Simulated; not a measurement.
Timings for CH5GaO: LDA, CCSD(T) and more

CH5GaO (SMILES O[CH2][GaH2]) has 8 atoms, and is taken here as neutral and with spin multiplicity 1. A run at the CCSD(T)/def2-TZVPP level (180 basis functions) took 33 s, on 2 threads of an Intel Xeon Platinum 8488C (Sapphire Rapids). Every run below took under a minute.

Neighbour distances include: Ga–C 1.99 Å, C–O 1.43 Å, Ga–H 1.57 Å, O–H 0.96 Å. Single points, computed with an electronic-structure code. Each one ran with 2 threads of an Intel Xeon Platinum 8488C (Sapphire Rapids).

Method      Basis                       Energy (hartree)  Correlation energy (hartree)  HOMO–LUMO gap (eV)  Dipole (D)  Wall time  Notes
LDA         def2-TZVPP (180 functions)  −2037.22919       –                             3.88                –           0.80 s
BLYP-D4     def2-TZVPP (180 functions)  −2041.23774       –                             3.97                –           1.2 s
B97M-V      def2-TZVPP (180 functions)  −2040.80562       –                             4.45                –           5.0 s
r²SCAN-D4   def2-TZVPP (180 functions)  −2041.12195       –                             4.60                1.95        2.7 s      also forces
HSE06-D4    def2-TZVPP (180 functions)  −2040.80807       –                             5.37                –           2.1 s
PBE0-D4     def2-TZVPP (180 functions)  −2040.81508       –                             6.14                –           1.9 s
r²SCANh-D4  def2-TZVPP (180 functions)  −2041.10506       –                             5.36                –           2.8 s
PBE-QIDH    def2-TZVPP (180 functions)  −2040.45873       –                             –                   –           3.2 s      11 frozen orbitals
MP2         def2-QZVPP (353 functions)  −2039.87274       −0.93001                      –                   –           13 s       11 frozen orbitals
RPA@PBE     def2-TZVPP (180 functions)  −2039.89223       −1.04637                      –                   –           3.0 s      11 frozen orbitals
CCSD(T)     def2-TZVPP (180 functions)  −2039.59244       −0.69600                      –                   –           33 s       11 frozen orbitals

On like hardware and at like settings, PBE-QIDH/def2-TZVPP took about 2.6 times as long as BLYP-D4/def2-TZVPP, RPA@PBE/def2-TZVPP about 2.4 times and CCSD(T)/def2-TZVPP about 26 times. No ratio to BLYP-D4/def2-TZVPP is drawn for r²SCAN-D4/def2-TZVPP or MP2/def2-QZVPP, since the runs differ in settings.

The CCSD(T)/def2-TZVPP run was launched with:
    dft run in.yaml --threads 2 --pin off --events-out ev --progress --plain --max-ram 4352MiB

Each time is the wall time of a single run on a host shared with other jobs, which makes it rough. The times of the program are those of a development build of December 2026. Unless noted, its times include a search for a lower state from other starts. Results belong to these settings; their convergence is not shown here.
